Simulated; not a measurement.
# HfI2F2 at 2 levels of theory: results, times and hardware

HfI2F2 has 5 atoms, and is taken here with a charge of −1 and with spin multiplicity 2. A run at the PBE0/def2-TZVPD level (241 basis functions) finished in 9.0 s, on 2 threads of an Intel Xeon 6975P-C (Granite Rapids). Every run below took under a minute.

Neighbour distances: Hf–I 2.70 Å, Hf–F 1.89 Å. Single point, run with an electronic-structure code. Settings: def2-TZVPD (241 functions); unrestricted; no search from other starts; core potential. PBE0 took 9.0 s on 2 threads of an Intel Xeon 6975P-C (Granite Rapids). Result: energy −843.38469 hartree.

Another geometry was used too. Neighbour distances: Hf–I 2.70 Å, Hf–F 1.88 Å. Single point with forces, computed with an electronic-structure code. Settings: def2-mTZVPP (156 functions); restricted open-shell; core potential. revPBE0 took 32 s on 4 threads of an Intel Xeon at 2.5 GHz. Result: energy −843.36295 hartree.

The PBE0/def2-TZVPD run was launched with `dft run input.yaml --threads 2 --pin off --max-ram 5220MiB --events-out events.jsonl --progress --plain --runs-dir runs`.

Each time is the wall time of a single run on a shared host, where other jobs can slow it. The program was a development build of December 2026, and later builds may differ in speed. Unless noted, its times include a search for a lower state from other starts. The results hold for the settings shown, and need not be converged.
